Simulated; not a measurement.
# How long does r²SCAN take for Bi2TeO6?

The system is a crystal of composition Bi2TeO6. A run at the r²SCAN level (18 atoms, 5×5×5 k mesh) finished in 2.0 min, on 1 thread of an Arm Neoverse V2. Every run below took under five minutes.

Cell: 18 atoms, space group Cmce, edges of 8.730, 8.730 and 5.383 Å, angles of 90°, 90° and 144.2°, 13.35 Å³ per atom. Single points with forces and stress, run with an electronic-structure code. Settings: no spin polarisation.
- PBE (plane waves to 420 eV with PAW; 4×4×4 mesh): 36 s on 1 thread of an Arm Neoverse V1; gap 1.63 eV, pressure 7.0 GPa, largest force 0.558 eV/Å
- r²SCAN (plane waves to 500 eV with PAW; 5×5×5 mesh; also populations and field gradients): 2.0 min on 1 thread of an Arm Neoverse V2; gap 2.12 eV, pressure 0.6 GPa, largest force 0.082 eV/Å

No ratio is drawn from the two times, since the runs differ in hardware and settings.

The r²SCAN run was launched with `dft run input.yaml --threads 1 --pin off --max-ram 2560MiB --backend cpu --events-out ev --progress --plain --runs-dir out`.

Each time is the wall time of a single run on a shared host, where other jobs can slow it. The program was a development build of December 2026, and later builds may differ in speed. Gaps are read on the k mesh, which can miss the band edges. The results hold for the settings shown, and need not be converged.
